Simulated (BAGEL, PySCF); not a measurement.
# The cost of calculations on CH4BNO

CH4BNO has 8 atoms, and is taken here as neutral and with spin multiplicity 1. A run at the B3LYP/6-311+G** level (112 basis functions) took 9.3 s in BAGEL, on 1 thread of an Arm Neoverse V1. Every run below took under a minute.

Neighbour distances include: C–O 1.27 Å, C–N 1.38 Å, B–N 1.42 Å, N–H 1.01 Å. Single points, run with BAGEL 1.2.2. Settings: 6-311+G** (112 functions); density fitting with qzvpp-jkfit. Hardware for each run: 1 thread of an Arm Neoverse V1.
- HF: 1.3 s; energy −194.26760 hartree, HOMO–LUMO gap 13.21 eV, dipole 4.36 D
- B3LYP: 9.3 s; energy −195.42424 hartree, HOMO–LUMO gap 5.68 eV, dipole 3.87 D
- PBE0: 8.7 s; energy −195.18234 hartree, HOMO–LUMO gap 6.17 eV, dipole 3.87 D

No ratio to HF is drawn for B3LYP or PBE0, because of a very short run.

The geometry is the same as above. Single point, run with PySCF 2.14.0. Settings: def2-SVP (76 functions). r²SCAN took 20 s on 1 thread of an Arm Neoverse V1. Result: energy −195.09738 hartree, HOMO–LUMO gap 4.09 eV, dipole 3.63 D.

The B3LYP/6-311+G** run was launched with `BAGEL_NUM_THREADS=1 BAGEL input.json > input.out`.

Each time is the wall time of a single run on a host shared with other jobs, which makes it rough. Results belong to these settings; their convergence is not shown here.
